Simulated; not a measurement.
C6H5FOS: results and run times by method

C6H5FOS (SMILES Cc1occc(=S)c1F) has 14 atoms, and is taken here as neutral and with spin multiplicity 1. A run at the r²SCAN-D4/def2-SVP level (155 basis functions) needed 2.5 s, on 4 threads of an Arm Neoverse V1. Every run below took under ten seconds.

Neighbour distances include: C–S 1.65 Å, C–F 1.34 Å, C–O 1.34 to 1.35 Å, C–C 1.34 to 1.49 Å. Single points, run with an electronic-structure code. Each run used 4 threads of an Arm Neoverse V1.

Method     Basis                     Energy (hartree)  Wall time  Notes
r²SCAN-D4  def2-SVP (155 functions)  −804.21038        2.5 s      no search from other starts
HF         STO-3G (54 functions)     −792.32999        0.34 s

No ratio is drawn from the two times, since the runs differ in settings.

The r²SCAN-D4/def2-SVP run was launched with:
    dft run input.yaml --threads 4 --pin off --max-ram 7830MiB --events-out events.jsonl --progress --plain --runs-dir runs

Times are wall-clock times, each measured once on a host shared with other jobs, which makes it rough. The program was a development build of December 2026, and later builds may differ in speed. Unless noted, its times include a search for a lower state from other starts. Results belong to these settings; their convergence is not shown here.
